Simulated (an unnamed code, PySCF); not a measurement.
# C2H9NOSi2: results and run times by method

C2H9NOSi2 (SMILES CC(=O)N([SiH3])[SiH3]) has 15 atoms, and is taken here as neutral and with spin multiplicity 1. A run at the CCSD(T)/def2-SVP level (137 basis functions) finished in 19 s in the unnamed code, on 4 threads of an Arm Neoverse V1.

Neighbour distances include: Si–N 1.77 to 1.80 Å, C–O 1.23 Å, C–N 1.39 Å, C–C 1.51 Å. Single points, computed with the unnamed code. Each one ran with 4 threads of an Arm Neoverse V1.
- MP2 (def2-TZVPP, 334 functions; 14 frozen orbitals): 8.1 s; energy −789.34092 hartree, correlation energy −1.02319 hartree
- CCSD(T) (def2-SVP, 137 functions; 14 frozen orbitals): 19 s; energy −788.78399 hartree, correlation energy −0.91682 hartree

No ratio is drawn from the two times, since the runs differ in settings.

Another geometry was used too. Neighbour distances include: Si–N 1.74 to 1.79 Å, C–O 1.23 Å, C–N 1.34 Å, C–C 1.50 Å. NMR calculation with field gradients and fields on a grid, computed with PySCF 2.14.0 (with in-house routines). Settings: pcSseg-1 (161 functions); density fitting; PBE0. Result: mean C shielding 83.1 ppm, mean H shielding 27.85 ppm, HOMO–LUMO gap 7.83 eV.

Another geometry was used too. Neighbour distances include: Si–N 1.74 to 1.79 Å, C–O 1.23 Å, C–N 1.33 Å, C–C 1.50 Å. Single point, run with the unnamed code. Settings: def2-SVP (137 functions); no search from other starts. r²SCAN-D4 took 1.9 s on 4 threads of an Arm Neoverse V1. Result: energy −790.12024 hartree.

The CCSD(T)/def2-SVP run was launched with `dft run input.yaml --threads 4 --pin off --max-ram 7830MiB --events-out events.jsonl --progress --plain --runs-dir runs`.

Each time is the wall time of a single run on a host shared with other jobs, which makes it rough. The unnamed code was a development build of December 2026, and later builds may differ in speed. Unless noted, its times include a search for a lower state from other starts. The results hold for the settings shown, and need not be converged.
